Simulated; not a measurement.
# Timings for WH2O2Cl2F2: r²SCAN0 and MP2

WH2O2Cl2F2 has 9 atoms, and is taken here with a charge of +1 and with spin multiplicity 2. A run at the MP2/def2-mTZVP level (172 basis functions) took 46 s, on 4 threads of an Arm Neoverse V1. Every run below took under ten minutes.

Neighbour distances: W–Cl 2.31 to 2.32 Å, W–F 1.87 to 1.90 Å, W–O 1.76 to 1.83 Å, O–H 0.91 to 0.98 Å. The geometry need not be a minimum. Single point with forces, run with an electronic-structure code. Settings: def2-TZVPP (292 functions); unrestricted; density fitting; core potential. r²SCAN0-D3(BJ) took 6.9 min on 4 threads of an Arm Neoverse V1. Result: energy −1338.57438 hartree.

Another geometry was used too. Neighbour distances include: W–Cl 2.18 to 2.31 Å, W–F 1.73 to 2.00 Å, W–O 1.68 to 1.97 Å, W–H 2.39 Å. No bond of normal length joins WHO2Cl2F2 and H, which come within 1.25 Å. The geometry need not be a minimum. Single point with forces, computed with an electronic-structure code. Settings: def2-mTZVP (172 functions); unrestricted; core potential. MP2 (no frozen orbitals) took 46 s on 4 threads of an Arm Neoverse V1. Result: energy −1336.50878 hartree, correlation energy −1.54187 hartree.

The MP2/def2-mTZVP run was launched with `dft run in.yaml --threads 4 --pin off --events-out ev --progress --plain --max-ram 11315MiB`.

Times are wall-clock times, each measured once on a host shared with other jobs, which makes it rough. The program was a development build of December 2026, and later builds may differ in speed. Unless noted, its times include a search for a lower state from other starts. Results belong to these settings; their convergence is not shown here.
